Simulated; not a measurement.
How long does HSE06 take for Al16HO24?

The system is a supercell of composition Al16HO24 with a charge of −1 per cell. A run at the HSE06 level (41 atoms, 1×1×1 shifted k mesh) finished in 11 s, on 8 threads of an AMD EPYC 9R45 (Zen 5).

Cell: 41 atoms, edges of 5.181, 10.361 and 10.361 Å, angles of 55.3°, 8.54 Å³ per atom. Single points with forces, computed with an electronic-structure code. Settings: no spin polarisation. Each run used 8 threads of an AMD EPYC 9R45 (Zen 5).

Method  Basis                         k mesh         Gap (eV)  Largest force (eV/Å)  Wall time
LDA     PAW (an earlier set), 420 eV  1×1×1 shifted  4.09      0.121                 1.2 s
PBE     PAW (an earlier set), 420 eV  2×2×2 shifted  4.19      0.047                 2.5 s
r²SCAN  PAW (an earlier set), 500 eV  1×1×1 shifted  5.01      0.086                 2.2 s
HSE06   PAW (an earlier set), 420 eV  1×1×1 shifted  5.89      0.098                 11 s

On like hardware and at like settings, HSE06 took about 8.5 times as long as LDA. No ratio to LDA is drawn for r²SCAN, since the runs differ in settings. From LDA to HSE06 the gap goes from 4.09 to 5.89 eV.

The HSE06 run was launched with:
    dft run input.yaml --threads 8 --pin off --max-ram 18841MiB --backend cpu --events-out ev --progress --plain --runs-dir out

Each time is the wall time of a single run on a host shared with other jobs, which makes it rough. The program was a development build of December 2026, and later builds may differ in speed. Gaps lie between the cell's highest filled and lowest empty level on the k mesh. The 1×1×1 and 2×2×2 meshes are coarse, and a denser one would cost more. The results hold for the settings shown, and need not be converged.
